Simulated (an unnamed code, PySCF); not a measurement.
# BeCl2: results and run times by method

BeCl2 (SMILES [Cl][Be][Cl]) has 3 atoms, and is taken here as neutral and with spin multiplicity 1. A run at the full CI/STO-3G level (23 basis functions) needed 1.3 s in the unnamed code, on 1 thread of an Arm Neoverse V2. Every run below took under a minute.

Neighbour distances: Be–Cl 1.76 Å. Single points, computed with the unnamed code. Settings: STO-3G (23 functions). Hardware for each run: 1 thread of an Arm Neoverse V2.

| Method | Energy (hartree) | Correlation energy (hartree) | Wall time | Notes |
| --- | --- | --- | --- | --- |
| PBE | −924.65277 | – | 0.86 s |  |
| revPBE | −924.91851 | – | 0.89 s |  |
| r²SCAN | −925.07172 | – | 2.2 s |  |
| HF | −923.77010 | – | 0.12 s |  |
| B3LYP | −925.08892 | – | 1.1 s |  |
| PBE0 | −924.80180 | – | 1.1 s |  |
| ωB97M-V | −925.19140 | – | 15 s |  |
| B2PLYP | −924.74461 | – | 1.6 s | 10 frozen orbitals |
| MP2 | −923.80567 | −0.03557 | 0.14 s | 10 frozen orbitals |
| RPA@PBE | −923.84104 | −0.08326 | 1.3 s | 10 frozen orbitals |
| CCSD(T) | −923.81490 | −0.04480 | 0.38 s | 10 frozen orbitals |
| CCSDT | −923.81522 | −0.04512 | 0.32 s | 10 frozen orbitals |
| CCSDT(Q) | −923.81519 | −0.04510 | 0.50 s | 10 frozen orbitals |
| CCSDTQ | −923.81515 | −0.04506 | 11 s | 10 frozen orbitals |
| full CI | −923.81511 | – | 1.3 s | 10 frozen orbitals |

At the same numerical settings on the same kind of machine, B2PLYP took about 1.5 times as long as B3LYP, RPA@PBE about 1.2 times and full CI about 1.2 times. No ratio to B3LYP is drawn for the other higher levels, because of different settings or a very short run. CCSDTQ lies 0.25 millihartree below CCSD(T).

The geometry is the same as above. Single points, computed with PySCF 2.14.0. Settings: STO-3G (23 functions). Each run used 1 thread of an Intel Xeon Platinum 8488C (Sapphire Rapids).

| Method | Energy (hartree) | Correlation energy (hartree) | HOMO–LUMO gap (eV) | Notes |
| --- | --- | --- | --- | --- |
| PBE | −924.65277 | – | 7.61 |  |
| r²SCAN | −925.07168 | – | 8.47 |  |
| PBE0 | −924.80179 | – | 9.98 |  |
| B2PLYP | −924.74461 | – | – | 10 frozen orbitals |
| MP2 | −923.80567 | −0.03557 | – | 10 frozen orbitals |
| CISD | −923.81179 | −0.04169 | – | 10 frozen orbitals |
| CCSD(T) | −923.81490 | −0.04480 | – | 10 frozen orbitals |
| CCSDT(Q) | −923.81519 | −0.04510 | – | 10 frozen orbitals |

No ratio to PBE is drawn for the higher levels, because of a very short run. CCSDT(Q) lies 0.29 millihartree below CCSD(T).

The full CI run was launched with `dft run input.yaml --threads 1 --pin off --max-ram 2610MiB --events-out events.jsonl --progress --plain --runs-dir runs`.

Times are wall-clock times, each measured once on a shared host, where other jobs can slow it. The times of the unnamed code are those of a development build of December 2026. Unless noted, its times include a search for a lower state from other starts. The results hold for the settings shown, and need not be converged.
